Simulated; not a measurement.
# How long does CCSD(T) take for CH2Si2?

CH2Si2 (SMILES [Si]=C=[SiH2]) has 5 atoms, and is taken here as neutral and with spin multiplicity 1. A run at the CCSD(T)/def2-TZVPP level (143 basis functions) needed 17 s, on 1 thread of an Arm Neoverse V2. Every run below took under a minute.

Neighbour distances: Si–C 1.74 Å, Si–H 1.48 Å. Single points, run with an electronic-structure code. Each run used 1 thread of an Arm Neoverse V1.
- r²SCAN-D4 (def2-SVP, 60 functions; no search from other starts): 1.5 s; energy −617.87355 hartree
- HF (STO-3G, 25 functions): 0.12 s; energy −609.53783 hartree

No cost ratio is given, since the runs differ in settings.

Another geometry was used too. Neighbour distances: Si–C 1.69 to 1.70 Å, Si–H 1.49 Å. Single point, computed with an electronic-structure code. Settings: def2-TZVPP (143 functions). CCSD(T) (11 frozen orbitals) took 17 s on 1 thread of an Arm Neoverse V2. Result: energy −617.21816 hartree, correlation energy −0.41685 hartree.

The CCSD(T)/def2-TZVPP run was launched with `dft run input.yaml --threads 1 --pin off --max-ram 2610MiB --events-out events.jsonl --progress --plain --runs-dir runs`.

Each time is the wall time of a single run on a shared host, where other jobs can slow it. The program was a development build of December 2026, and later builds may differ in speed. Unless noted, its times include a search for a lower state from other starts. The results hold for the settings shown, and need not be converged.
